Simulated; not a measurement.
# Timings for W20: PBE, r²SCAN and more

The system is a slab of composition W20. A run at the r²SCAN level (20 atoms, 5×5×1 k mesh) took 12 s, on one NVIDIA H100 GPU and 2 threads of an AMD EPYC 7R13 (Zen 3). Every run below took under a minute.

Cell: 20 atoms, edges of 6.320, 6.320 and 22.820 Å, angles of 90°. Single points with forces, run with an electronic-structure code. Settings: a 5×5×1 k mesh; no spin polarisation. Hardware for each run: one NVIDIA H100 GPU and 2 threads of an AMD EPYC 7R13 (Zen 3).
- PBE (plane waves to 420 eV with PAW): 9.9 s; no gap, largest force 1.498 eV/Å
- PBEsol (plane waves to 420 eV with PAW): 9.5 s; no gap, largest force 1.743 eV/Å
- r²SCAN (plane waves to 500 eV with PAW): 12 s; no gap, largest force 1.652 eV/Å

No ratio to PBE is drawn for r²SCAN, since the runs differ in settings. The forces show that the atoms are well away from equilibrium.

Each time is the wall time of a single run on a host shared with other jobs, which makes it rough. Other jobs may have used the GPU too. The program was a development build of December 2026, and later builds may differ in speed. Results belong to these settings; their convergence is not shown here.
